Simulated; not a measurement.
# Timings for ZnSbF5: PBE and r²SCAN

The system is a crystal of composition ZnSbF5. A run at the r²SCAN level (14 atoms, 5×5×3 k mesh) needed 1.9 min, on 1 thread of an Arm Neoverse V2.

Cell: 14 atoms, space group Cc, edges of 5.642, 5.642 and 8.980 Å, angles of 113.8°, 113.8° and 70.6°, 16.73 Å³ per atom. Single points with forces, stress, populations and field gradients, computed with an electronic-structure code. Settings: a 5×5×3 k mesh; no spin polarisation. Hardware for each run: 1 thread of an Arm Neoverse V2.
- PBE (plane waves to 420 eV with PAW): 51 s; gap 3.79 eV, pressure 0.3 GPa, largest force 0.230 eV/Å
- r²SCAN (plane waves to 500 eV with PAW; also fields on a grid): 1.9 min; gap 4.26 eV, pressure −3.5 GPa, largest force 0.625 eV/Å

No cost ratio is given, since the runs differ in settings.

The r²SCAN run was launched with `dft run input.yaml --threads 1 --pin off --max-ram 2560MiB --backend cpu --events-out ev --progress --plain --runs-dir out`.

Times are wall-clock times, each measured once on a host shared with other jobs, which makes it rough. The times of the program are those of a development build of December 2026. Gaps are read on the k mesh, which can miss the band edges. Results belong to these settings; their convergence is not shown here.
